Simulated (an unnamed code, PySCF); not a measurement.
C2H8GeO at 13 levels of theory: results, times and hardware

C2H8GeO (SMILES C[O][GeH2][CH3]) has 12 atoms, and is taken here as neutral and with spin multiplicity 1. A run at the CCSD(T)/def2-TZVPP level (253 basis functions) took 55 s in the unnamed code, on 4 threads of an Intel Xeon 6975P-C (Granite Rapids).

Neighbour distances include: Ge–O 1.78 Å, Ge–C 1.94 Å, C–O 1.40 Å, Ge–H 1.55 Å. Single points, run with the unnamed code. Hardware for each run: 4 threads of an Intel Xeon 6975P-C (Granite Rapids).

Method     Basis                       Energy (hartree)  Correlation energy (hartree)  HOMO–LUMO gap (eV)  Wall time  Notes
BLYP-D4    def2-TZVPP (253 functions)  −2233.32917       –                             5.90                1.2 s
revPBE-D4  def2-TZVPP (253 functions)  −2233.13540       –                             5.98                1.3 s
B97M-V     def2-TZVPP (253 functions)  −2232.91881       –                             6.57                4.4 s
r²SCAN     def2-TZVPP (253 functions)  −2233.22743       –                             –                   1.9 s      density fitting
HSE06-D4   def2-TZVPP (253 functions)  −2232.87766       –                             7.53                2.1 s
LC-ωPBE    def2-TZVPP (253 functions)  −2232.96676       –                             13.25               1.6 s
PBE0-D4    def2-TZVPP (253 functions)  −2232.88646       –                             8.31                1.9 s
PBE-QIDH   def2-TZVPP (253 functions)  −2232.53624       –                             –                   3.3 s      12 frozen orbitals
MP2        def2-QZVPP (500 functions)  −2231.91242       −1.16303                      –                   16 s       12 frozen orbitals
RPA@PBE    def2-TZVPP (253 functions)  −2232.03876       −1.40124                      –                   2.6 s      12 frozen orbitals
CCSD(T)    def2-TZVPP (253 functions)  −2231.62568       −0.92615                      –                   55 s       12 frozen orbitals

On like hardware and at like settings, PBE-QIDH/def2-TZVPP took about 2.7 times as long as BLYP-D4/def2-TZVPP, RPA@PBE/def2-TZVPP about 2.2 times and CCSD(T)/def2-TZVPP about 45 times. No ratio to BLYP-D4/def2-TZVPP is drawn for r²SCAN/def2-TZVPP or MP2/def2-QZVPP, since the runs differ in settings.

Neighbour distances include: Ge–O 1.78 Å, Ge–C 1.94 Å, C–O 1.40 Å, Ge–H 1.55 Å. Single points, run with PySCF 2.14.0. Settings: 6-31G* (90 functions). Each one ran with 1 thread of an Arm Neoverse V1.

Method   Energy (hartree)  Correlation energy (hartree)  HOMO–LUMO gap (eV)  Dipole (D)  Notes
PBE      −2232.44191       –                             5.78                0.88
r²SCAN   −2232.85228       –                             6.57                0.94
PBE0     −2232.51815       –                             8.26                0.99
CCSD(T)  −2231.06345       −0.73472                      –                   –           12 frozen orbitals

The CCSD(T)/def2-TZVPP run was launched with:
    dft run in.yaml --threads 4 --pin off --events-out ev --progress --plain --max-ram 10444MiB

Times are wall-clock times, each measured once on a host shared with other jobs, which makes it rough. The times of the unnamed code are those of a development build of December 2026. Unless noted, its times include a search for a lower state from other starts. The results hold for the settings shown, and need not be converged.
